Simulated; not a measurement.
# The cost of calculations on AlNH5Se

AlNH5Se (SMILES [NH2][AlH][SeH2+]) has 8 atoms, and is taken here with a charge of +1 and with spin multiplicity 1. A run at the CCSD(T)/def2-TZVP level (146 basis functions) took 19 s, on 2 threads of an Arm Neoverse V2. Every run below took under a minute.

Neighbour distances include: Al–Se 2.57 Å, Al–N 1.74 Å, Se–H 1.48 Å, Al–H 1.55 Å. Single points, computed with an electronic-structure code. Each run used 2 threads of an Arm Neoverse V2.

| Method | Basis | Energy (hartree) | Correlation energy (hartree) | HOMO–LUMO gap (eV) | Wall time | Notes |
| --- | --- | --- | --- | --- | --- | --- |
| PBE0 | def2-TZVPD (182 functions) | −2701.08995 | – | 6.30 | 4.8 s | also forces |
| CCSD(T) | def2-TZVP (146 functions) | −2699.56316 | −0.60471 | – | 19 s | 15 frozen orbitals |

No ratio is drawn from the two times, since the runs differ in settings.

Another geometry was used too. Neighbour distances include: Al–Se 2.55 Å, Al–N 1.76 Å, Se–H 1.45 Å, Al–H 1.52 Å. Single point, computed with an electronic-structure code. Settings: def2-SVP (89 functions); no search from other starts. r²SCAN-D4 took 1.2 s on 2 threads of an Arm Neoverse V2. Result: energy −2701.02809 hartree.

The CCSD(T)/def2-TZVP run was launched with `dft run input.yaml --threads 2 --pin off --max-ram 4350MiB --events-out events.jsonl --progress --plain --runs-dir runs`.

Times are wall-clock times, each measured once on a shared host, where other jobs can slow it. The program was a development build of December 2026, and later builds may differ in speed. Unless noted, its times include a search for a lower state from other starts. The results hold for the settings shown, and need not be converged.
